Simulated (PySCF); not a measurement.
# What WP04 and CAM-B3LYP cost for C8H7ClO

C8H7ClO (SMILES CC(=O)c1ccc(Cl)cc1) has 17 atoms, and is taken here as neutral and with spin multiplicity 1. A run at the CAM-B3LYP/def2-SVPD level (266 basis functions) finished in 61 s in PySCF, on 1 thread of an AMD EPYC. Every run below took under five minutes.

Neighbour distances: C–Cl 1.73 Å, C–O 1.21 Å, C–C 1.39 to 1.51 Å, C–H 1.09 to 1.10 Å. NMR calculation with field gradients and fields on a grid, computed with PySCF 2.14.0 (with in-house routines). Settings: pcSseg-1 (212 functions); density fitting; continuum solvent, chloroform. WP04 took 1.9 min on 1 thread of an AMD EPYC. Result: mean C shielding 39.0 ppm, mean H shielding 26.05 ppm, HOMO–LUMO gap 4.62 eV.

The geometry is the same as above. Single point, computed with PySCF 2.14.0 (with in-house routines). Settings: def2-SVPD (266 functions); density fitting; continuum solvent, chloroform. CAM-B3LYP took 61 s on 1 thread of an AMD EPYC. Result: energy −843.91508 hartree, HOMO–LUMO gap 7.77 eV, dipole 3.26 D.

Times are wall-clock times, each measured once on a host shared with other jobs, which makes it rough. Results belong to these settings; their convergence is not shown here.
